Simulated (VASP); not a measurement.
# How long does HSE06 take for GaAl3N4?

The system is a periodic cell of composition GaAl3N4. A run at the HSE06 level (64 atoms, 1×1×1 shifted k mesh) finished in 32 min in VASP, on one NVIDIA H100 GPU and 1 MPI rank on an AMD EPYC 7R13 (Zen 3).

Cell: 64 atoms, space group P1, edges of 8.814 Å, angles of 90°, 10.70 Å³ per atom. Single points with forces and stress, computed with VASP 6.6.1. Settings: plane waves to 520 eV with PAW (Al, Ga_d, N); a 1×1×1 shifted k mesh; no spin polarisation; symmetry off.

| Method | Gap (eV) | Pressure (GPa) | Largest force (eV/Å) | Wall time | Hardware | Notes |
| --- | --- | --- | --- | --- | --- | --- |
| PBEsol | 4.09 | −0.1 | 0.069 | 29 min | 1 MPI rank, Intel Xeon Platinum 8259CL (Cascade Lake) |  |
| HSE06 | 5.45 | −1.4 | 0.082 | 32 min | 1 × NVIDIA H100 + 1 MPI rank, AMD EPYC 7R13 (Zen 3) | PRECFOCK = Fast |

No cost ratio is given, since the runs differ in hardware. The gap is 1.36 eV wider with HSE06 than with PBEsol. The time of HSE06 includes a first step with PBE, which took 1.7 min.

Each step of the HSE06 run was launched with `mpirun -np 1 vasp_std > vasp.out`.

Times are wall-clock times, each measured once on a shared host, where other jobs can slow it. Other jobs may have used the GPU too. Gaps are read on the k mesh, which can miss the band edges. The 1×1×1 mesh is coarse, and a denser one would cost more. The results hold for the settings shown, and need not be converged.
